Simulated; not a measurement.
# What MP2 and CCSD(T) cost for GaSiNH2ClF

GaSiNH2ClF (SMILES F[Si][NH][GaH][Cl]) has 7 atoms, and is taken here as neutral and with spin multiplicity 1. A run at the CCSD(T)/def2-SVP level (106 basis functions) finished in 5.7 s, on 2 threads of an Intel Xeon 6975P-C (Granite Rapids). Every run below took under ten seconds.

Neighbour distances include: Ga–Cl 2.15 Å, Ga–N 1.84 Å, Si–F 1.65 Å, Si–N 1.73 Å. Single points, computed with an electronic-structure code. Hardware for each run: 2 threads of an Intel Xeon 6975P-C (Granite Rapids).

| Method | Basis | Energy (hartree) | Correlation energy (hartree) | Wall time | Notes |
| --- | --- | --- | --- | --- | --- |
| MP2 | def2-TZVPP (222 functions) | −2827.94429 | −0.96681 | 3.6 s | 21 frozen orbitals |
| CCSD(T) | def2-SVP (106 functions) | −2827.08493 | −0.81660 | 5.7 s | 21 frozen orbitals |

No ratio is drawn from the two times, since the runs differ in settings.

The CCSD(T)/def2-SVP run was launched with `dft run input.yaml --threads 2 --pin off --max-ram 4350MiB --events-out events.jsonl --progress --plain --runs-dir runs`.

Each time is the wall time of a single run on a shared host, where other jobs can slow it. The program was a development build of December 2026, and later builds may differ in speed. Unless noted, its times include a search for a lower state from other starts. Results belong to these settings; their convergence is not shown here.
